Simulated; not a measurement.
# Timings for CHGaGeO: HF and r²SCAN

CHGaGeO (SMILES [CH]#[Ge][O][Ga]) has 5 atoms, and is taken here as neutral and with spin multiplicity 1. A run at the r²SCAN-D4/def2-SVP level (97 basis functions) took 1.5 s, on 2 threads of an Arm Neoverse V2.

Neighbour distances: Ge–O 1.75 Å, Ga–O 1.81 Å, Ge–C 1.79 Å, C–H 1.09 Å. Single points, computed with an electronic-structure code. Hardware for each run: 2 threads of an Arm Neoverse V2.
- r²SCAN-D4 (def2-SVP, 97 functions; no search from other starts): 1.5 s; energy −4115.03453 hartree
- HF (STO-3G, 47 functions): 1.9 s; energy −4064.24919 hartree

No ratio is drawn from the two times, since the runs differ in settings.

The r²SCAN-D4/def2-SVP run was launched with `dft run input.yaml --threads 2 --pin off --max-ram 4350MiB --events-out events.jsonl --progress --plain --runs-dir runs`.

Times are wall-clock times, each measured once on a host shared with other jobs, which makes it rough. The program was a development build of December 2026, and later builds may differ in speed. Unless noted, its times include a search for a lower state from other starts. The results hold for the settings shown, and need not be converged.
